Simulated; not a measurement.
# How long does r²SCAN take for C3H5ClO2S?

C3H5ClO2S (SMILES C=C(Cl)S(C)(=O)=O) has 12 atoms, and is taken here as neutral and with spin multiplicity 1. A run at the r²SCAN-D4/def2-SVP level (131 basis functions) finished in 1.8 s, on 4 threads of an Arm Neoverse V1. Every run below took under ten seconds.

Neighbour distances include: S–O 1.43 Å, C–Cl 1.70 Å, C–S 1.81 to 1.82 Å, C–C 1.32 Å. Single points, computed with an electronic-structure code. Each one ran with 4 threads of an Arm Neoverse V1.
- r²SCAN-D4 (def2-SVP, 131 functions; no search from other starts): 1.8 s; energy −1125.40188 hartree
- HF (STO-3G, 48 functions): 0.18 s; energy −1110.11385 hartree

No ratio is drawn from the two times, since the runs differ in settings.

The r²SCAN-D4/def2-SVP run was launched with `dft run input.yaml --threads 4 --pin off --max-ram 7830MiB --events-out events.jsonl --progress --plain --runs-dir runs`.

Each time is the wall time of a single run on a shared host, where other jobs can slow it. The times of the program are those of a development build of December 2026. Unless noted, its times include a search for a lower state from other starts. The results hold for the settings shown, and need not be converged.
